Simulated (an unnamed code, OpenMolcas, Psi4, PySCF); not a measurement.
C3H5N: results and run times by method

C3H5N has 9 atoms, and is taken here with a charge of +1 and with spin multiplicity 2. A run at the CCSD(T)/cc-pVDZ level (81 basis functions) needed 56 s in the unnamed code, on 1 thread of an Arm Neoverse V1. Every run below took under ten minutes.

Neighbour distances: C–N 1.16 to 1.42 Å, C–C 1.52 Å, C–H 1.09 Å. Single points, computed with the unnamed code. Settings: cc-pVDZ (81 functions); unrestricted. Each run used 1 thread of an Arm Neoverse V1.

Method   Energy (hartree)  Correlation energy (hartree)  Wall time  Notes
PBE      −171.41409        –                             18 s
SVWN5    −170.07724        –                             9.6 s
r²SCAN   −171.53534        –                             25 s
HF       −170.58452        –                             3.6 s
B3LYP    −171.63345        –                             19 s
HSE06    −171.41776        –                             16 s
ωB97M-V  −171.54908        –                             1.8 min
B2PLYP   −171.45155        –                             19 s       4 frozen orbitals
MP2      −171.08263        −0.49811                      4.5 s      4 frozen orbitals
RPA@PBE  −171.40677        −0.90478                      33 s       4 frozen orbitals
CCSD(T)  −171.16459        −0.58008                      56 s       4 frozen orbitals

No ratio to PBE is drawn for the higher levels, because of different settings or searches for a lower state. ⟨S²⟩ of the unrestricted determinant reaches 1.16, against 0.75 for a pure spin state. MP2 gives 86 % of the correlation energy of CCSD(T).

The geometry is the same as above. Single points, run with Psi4 1.11. Settings: cc-pVDZ (81 functions); unrestricted.

Method      Energy (hartree)  Correlation energy (hartree)  Hardware                                             Notes
PBE         −171.41408        –                             1 thread, AMD EPYC 7R43 (Zen 3)                      also forces
TPSS        −171.67419        –                             1 thread, AMD EPYC 7R43 (Zen 3)                      also forces
HF          −170.58452        –                             1 thread, AMD EPYC 7R43 (Zen 3)                      also forces
HSE06       −171.44189        –                             1 thread, Intel Xeon Platinum 8375C (Ice Lake)       also forces
DSD-PBEP86  −171.26462        –                             1 thread, Intel Xeon Platinum 8259CL (Cascade Lake)  4 frozen orbitals; density fitting for correlation
MP2         −171.08263        −0.49811                      1 thread, AMD EPYC 7R43 (Zen 3)                      4 frozen orbitals
MP3         −171.11601        −0.53149                      1 thread, Intel Xeon Platinum 8259CL (Cascade Lake)  4 frozen orbitals
CCSD        −171.14470        −0.56018                      1 thread, AMD EPYC 7R43 (Zen 3)                      4 frozen orbitals

⟨S²⟩ of the unrestricted determinant reaches 1.16, against 0.75 for a pure spin state. MP2 gives 89 % of the correlation energy of CCSD. The T1 diagnostic reaches 0.061, so coupled cluster is less dependable here than usual.

The geometry is the same as above. Single points, run with PySCF 2.14.0. Settings: cc-pVDZ (81 functions); unrestricted. Hardware for each run: 1 thread of an Arm Neoverse V1.

Method   Energy (hartree)  Correlation energy (hartree)  Notes
PBE      −171.41409        –
r²SCAN   −171.53534        –
B3LYP    −171.63345        –
B2PLYP   −171.45155        –                             4 frozen orbitals
CCSD(T)  −171.11751        −0.57606                      4 frozen orbitals

The geometry is the same as above. Single points, computed with OpenMolcas 26.06. Settings: cc-pVDZ (81 functions). Hardware for each run: 1 thread of an Arm Neoverse V1.

Method   Energy (hartree)  Notes
PBE      −171.41320        unrestricted
r²SCAN   −171.53534        unrestricted
HF       −170.58452        unrestricted
B3LYP    −171.63345        unrestricted
CCSD(T)  −171.16582        4 frozen orbitals; restricted open-shell

⟨S²⟩ of the unrestricted determinant reaches 1.16, against 0.75 for a pure spin state.

The CCSD(T) (unnamed code) run was launched with:
    dft run in.yaml --threads 1 --pin off --max-ram 3480MiB --events-out events.jsonl --progress --plain --runs-dir runs

Times are wall-clock times, each measured once on a host shared with other jobs, which makes it rough. The times of the unnamed code are those of a development build of December 2026. Unless noted, its times include a search for a lower state from other starts. Results belong to these settings; their convergence is not shown here.
